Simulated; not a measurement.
# Timings for TiHO: PBE, CCSDT(Q) and more

TiHO has 3 atoms, and is taken here with a charge of +1 and with spin multiplicity 5, which need not be its ground state. A run at the CCSDT(Q)/def2-TZVPP level (109 basis functions) finished in 2.5 min, on one NVIDIA H100 GPU and 2 threads of an AMD EPYC 7R13 (Zen 3). Every run below took under five minutes.

Neighbour distances: Ti–O 2.21 Å, O–H 0.98 Å. The geometry need not be a minimum. Single points, computed with an electronic-structure code.

| Method | Basis | Energy (hartree) | Correlation energy (hartree) | Wall time | Hardware | Notes |
| --- | --- | --- | --- | --- | --- | --- |
| BLYP | def2-TZVPP (109 functions) | −924.93160 | – | 15 s | 1 × NVIDIA H100 + 2 threads, AMD EPYC 7R13 (Zen 3) | unrestricted |
| PBE | def2-TZVPP (109 functions) | −924.60432 | – | 17 s | 1 × NVIDIA H100 + 2 threads, AMD EPYC 7R13 (Zen 3) | unrestricted |
| r²SCAN | def2-TZVPP (109 functions) | −924.85645 | – | 20 s | 1 × NVIDIA H100 + 2 threads, AMD EPYC 7R13 (Zen 3) | unrestricted |
| HF | def2-TZVPP (109 functions) | −923.64615 | – | 62 s | 1 thread, AMD EPYC 7R13 (Zen 3) | unrestricted |
| B3LYP | def2-TZVPP (109 functions) | −924.93837 | – | 4.4 s | 1 × NVIDIA H100 + 2 threads, AMD EPYC 7R13 (Zen 3) | unrestricted |
| PBE0 | def2-TZVPP (109 functions) | −924.64402 | – | 6.0 s | 1 × NVIDIA H100 + 2 threads, AMD EPYC 7R13 (Zen 3) | unrestricted |
| ωB97M-V | def2-TZVPP (109 functions) | −924.84314 | – | 12 s | 1 × NVIDIA H100 + 2 threads, AMD EPYC 7R13 (Zen 3) | unrestricted |
| B2PLYP | def2-TZVPP (109 functions) | −924.62493 | – | 11 s | 1 × NVIDIA H100 + 2 threads, AMD EPYC 7R13 (Zen 3) | 10 frozen orbitals; unrestricted |
| RPA@PBE | def2-TZVPP (109 functions) | −924.04245 | −0.43422 | 17 s | 1 × NVIDIA H100 + 2 threads, AMD EPYC 7R13 (Zen 3) | 10 frozen orbitals; unrestricted |
| SC-NEVPT2(6,6) | def2-TZVPP (109 functions) | −923.85445 | – | 16 s | 1 × NVIDIA H100 + 2 threads, AMD EPYC 7R13 (Zen 3) | frozen core; restricted open-shell |
| CCSD(T) | def2-TZVPP (109 functions) | −923.88617 | −0.24001 | 53 s | 1 × NVIDIA H100 + 2 threads, AMD EPYC 7R13 (Zen 3) | 10 frozen orbitals; unrestricted |
| CCSD(T) | def2-QZVPP (180 functions) | −923.92436 | −0.25832 | 2.8 min | 1 × NVIDIA H100 + 2 threads, AMD EPYC 7R13 (Zen 3) | 10 frozen orbitals; unrestricted |
| CCSDT(Q) | def2-TZVPP (109 functions) | −923.88710 | −0.24093 | 2.5 min | 1 × NVIDIA H100 + 2 threads, AMD EPYC 7R13 (Zen 3) | 10 frozen orbitals; unrestricted |

No ratio to PBE/def2-TZVPP is drawn for the higher levels, because of different settings or searches for a lower state. CCSDT(Q)/def2-TZVPP lies 0.93 millihartree below CCSD(T)/def2-TZVPP. The T1 diagnostic reaches 0.046, so coupled cluster is less dependable here than usual.

Another geometry was used too. Neighbour distances: Ti–O 2.23 Å, O–H 1.00 Å. The geometry need not be a minimum. Single points, computed with an electronic-structure code. Settings: def2-SVP (50 functions). Each run used 1 thread of an Arm Neoverse V2.

| Method | Energy (hartree) | Correlation energy (hartree) | Wall time | Notes |
| --- | --- | --- | --- | --- |
| PBE | −924.39764 | – | 34 s | unrestricted |
| MP2 | −923.59894 | −0.16477 | 17 s | 10 frozen orbitals; restricted open-shell |

No ratio is drawn from the two times, since the runs differ in settings.

The CCSDT(Q)/def2-TZVPP run was launched with `dft run in.yaml --threads 2 --pin off --events-out ev --progress --plain --max-ram 24576MiB --backend cuda --devices 0, --max-vram 18GiB`.

Times are wall-clock times, each measured once on a shared host, where other jobs can slow it. Other jobs may have used the GPU too. The times of the program are those of a development build of December 2026. Unless noted, its times include a search for a lower state from other starts. Results belong to these settings; their convergence is not shown here.
